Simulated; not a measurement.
# The cost of calculations on WSi127

The system is a supercell of composition WSi127 with a charge of −1 per cell. A run at the HSE06 level (128 atoms, 1×1×1 shifted k mesh) needed 97 s, on one NVIDIA H100 GPU and 4 threads of an AMD EPYC 7R13 (Zen 3), building on an earlier run.

Cell: 128 atoms, edges of 15.471 Å, angles of 60°, 20.46 Å³ per atom. Single points with forces, run with an electronic-structure code. Settings: spin-polarised; total moment held. Each one ran with one NVIDIA H100 GPU and 4 threads of an AMD EPYC 7R13 (Zen 3).
- PBE (plane waves to 420 eV with PAW (an earlier set); 1×1×1 shifted mesh; started from an earlier run): 4.4 s; gap 0.12 eV, largest force 0.031 eV/Å, net moment 1.00 μB
- r²SCAN (plane waves to 500 eV with PAW (an earlier set); 2×2×2 shifted mesh): 25 s; no gap, largest force 0.185 eV/Å, net moment 1.00 μB
- HSE06 (plane waves to 420 eV with PAW (an earlier set); 1×1×1 shifted mesh; started from an earlier run; also populations, field gradients and analysis of states): 97 s; largest force 0.064 eV/Å

No ratio to PBE is drawn for r²SCAN or HSE06, since the runs differ in settings. At one k point in this cell, the results of HSE06 may be off.

Each time is the wall time of a single run on a host shared with other jobs, which makes it rough. Other jobs may have used the GPU too. The program was a development build of December 2026, and later builds may differ in speed. With spin, its times can include a search for a lower state. Gaps lie between the cell's highest filled and lowest empty level on the k mesh. The results hold for the settings shown, and need not be converged.
